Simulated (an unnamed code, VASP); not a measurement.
# The cost of calculations on Cu12

The system is an interface cell of composition Cu12. A relaxation of the atoms and part of the cell at the r²SCAN+rVV10 level (12 atoms, 27×27×4 k mesh) took 4.6 min in the unnamed code, on 4 threads of an Intel Xeon 6975P-C (Granite Rapids).

Starting cell: 12 atoms, edges of 2.520, 2.520 and 24.689 Å, angles of 90°, 90° and 120°. Relaxation of the atoms and part of the cell, computed with the unnamed code. Further output: fields on a grid. Settings: plane waves to 500 eV with PAW (an earlier set); a 27×27×4 k mesh; no spin polarisation. r²SCAN+rVV10 took 4.6 min on 4 threads of an Intel Xeon 6975P-C (Granite Rapids). Result: no gap.

Another structure of this composition: 12 atoms, edges of 2.566, 2.566 and 25.174 Å, angles of 90°, 90° and 120°. Single point with forces and stress, run with VASP 6.6.1. Settings: plane waves to 520 eV with PAW (Cu); a 30×30×5 k mesh; no spin polarisation; PBE. Result: no gap.

The r²SCAN+rVV10 run was launched with `dft run input.yaml --threads 4 --pin off --max-ram 10240MiB --backend cpu --events-out ev --progress --plain --runs-dir out`.

Times are wall-clock times, each measured once on a host shared with other jobs, which makes it rough. The times of the unnamed code are those of a development build of December 2026. Results belong to these settings; their convergence is not shown here.
